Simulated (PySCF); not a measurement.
# How long does CAM-B3LYP take for CeH2S2?

CeH2S2 has 5 atoms, and is taken here with a charge of +2 and with spin multiplicity 1. A run at the CAM-B3LYP level (76 basis functions) took 8.6 s in PySCF, on 2 threads of an AMD EPYC 7R43 (Zen 3), building on an earlier run. Every run below took under a minute.

Neighbour distances: Ce–S 2.44 Å, S–H 1.37 Å. Single points with forces, computed with PySCF 2.14.0. Settings: Ce lcecp-2-SVP with ECP46, S def2-SVP, H def2-SVP (76 functions); density fitting; started from an earlier run. Hardware for each run: 2 threads of an AMD EPYC 7R43 (Zen 3).
- r²SCAN: 10 s; energy −835.20452 hartree, HOMO–LUMO gap 3.10 eV
- CAM-B3LYP: 8.6 s; energy −835.18972 hartree, HOMO–LUMO gap 6.75 eV

No ratio is drawn from the two times, because of a start from an earlier run.

The CAM-B3LYP run was launched with `OMP_NUM_THREADS=2 python run.py`.

Each time is the wall time of a single run on a shared host, where other jobs can slow it. The results hold for the settings shown, and need not be converged.
